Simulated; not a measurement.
# The cost of calculations on C2H7O2

C2H7O2 has 11 atoms, and is taken here with a charge of +1 and with spin multiplicity 1. A run at the MP2/def2-QZVPP level (434 basis functions) finished in 11 s, on 4 threads of an Intel Xeon 6975P-C (Granite Rapids). Every run below took under a minute.

Neighbour distances: C–O 1.28 Å, C–C 1.47 Å, O–H 0.96 to 0.97 Å, C–H 1.09 to 1.10 Å. No bond of normal length joins C2H5O and H2O, which come within 1.99 Å. Single points, run with an electronic-structure code. Each one ran with 4 threads of an Intel Xeon 6975P-C (Granite Rapids).

| Method | Basis | Energy (hartree) | Correlation energy (hartree) | Wall time | Notes |
| --- | --- | --- | --- | --- | --- |
| LDA | def2-TZVPP | −228.84825 | – | 0.56 s |  |
| PBE-D4 | def2-TZVPP | −230.42457 | – | 0.97 s |  |
| r²SCAN-D4 | def2-TZVPP | −230.56719 | – | 1.6 s |  |
| B3LYP-D4 | def2-TZVPP | −230.70369 | – | 1.2 s |  |
| PBE0-D4 | def2-SVP (91 functions) | −230.16114 | – | 0.41 s |  |
| ωB97M-V | def2-TZVPP | −230.59253 | – | 3.2 s |  |
| B2PLYP | def2-TZVPP | −230.51420 | – | 2.2 s | 4 frozen orbitals |
| MP2 | def2-QZVPP (434 functions) | −230.26763 | −0.88100 | 11 s | 4 frozen orbitals |
| CCSD(T) | def2-TZVPP | −230.25772 | −0.88176 | 22 s | 4 frozen orbitals |

On like hardware and at like settings, ωB97M-V/def2-TZVPP took about 2.0 times as long as r²SCAN-D4/def2-TZVPP, B2PLYP/def2-TZVPP about 1.4 times and CCSD(T)/def2-TZVPP about 14 times. No ratio to r²SCAN-D4/def2-TZVPP is drawn for PBE0-D4/def2-SVP or MP2/def2-QZVPP, since the runs differ in settings.

The MP2/def2-QZVPP run was launched with `dft run input.yaml --threads 4 --pin off --max-ram 10240MiB --backend cpu --events-out ev --progress --plain --runs-dir out`.

Each time is the wall time of a single run on a host shared with other jobs, which makes it rough. The times of the program are those of a development build of December 2026. Unless noted, its times include a search for a lower state from other starts. Results belong to these settings; their convergence is not shown here.
